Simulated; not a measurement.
# BSiHOF at 6 levels of theory: results, times and hardware

BSiHOF has 5 atoms, and is taken here with a charge of −1 and with spin multiplicity 1. A run at the CCSD(T)/def2-TZVPPD level (182 basis functions) needed 48 s, on 2 threads of an Arm Neoverse V1. Every run below took under a minute.

Neighbour distances: Si–F 1.63 Å, Si–O 1.54 Å, B–Si 1.93 Å, B–H 1.21 Å. Single points, run with an electronic-structure code. Settings: def2-TZVPPD (182 functions). Each run used 2 threads of an Arm Neoverse V1.

| Method | Energy (hartree) | Correlation energy (hartree) | HOMO–LUMO gap (eV) | Wall time | Notes |
| --- | --- | --- | --- | --- | --- |
| PBE-D4 | −489.79880 | – | – | 1.9 s |  |
| r²SCAN-D4 | −490.03288 | – | – | 3.8 s |  |
| B3LYP-D4 | −490.18706 | – | – | 2.9 s |  |
| PBE0-D4 | −489.81742 | – | 2.64 | 2.6 s |  |
| ωB97M-V | −490.07969 | – | – | 10 s |  |
| CCSD(T) | −489.36562 | −0.75222 | – | 48 s | 8 frozen orbitals |

With matching settings and hardware, r²SCAN-D4 took about 2.0 times as long as PBE-D4, ωB97M-V about 5.3 times and CCSD(T) about 25 times.

The CCSD(T) run was launched with `dft run in.yaml --threads 2 --pin off --events-out ev --progress --plain --max-ram 4352MiB`.

Times are wall-clock times, each measured once on a shared host, where other jobs can slow it. The times of the program are those of a development build of December 2026. Unless noted, its times include a search for a lower state from other starts. The results hold for the settings shown, and need not be converged.
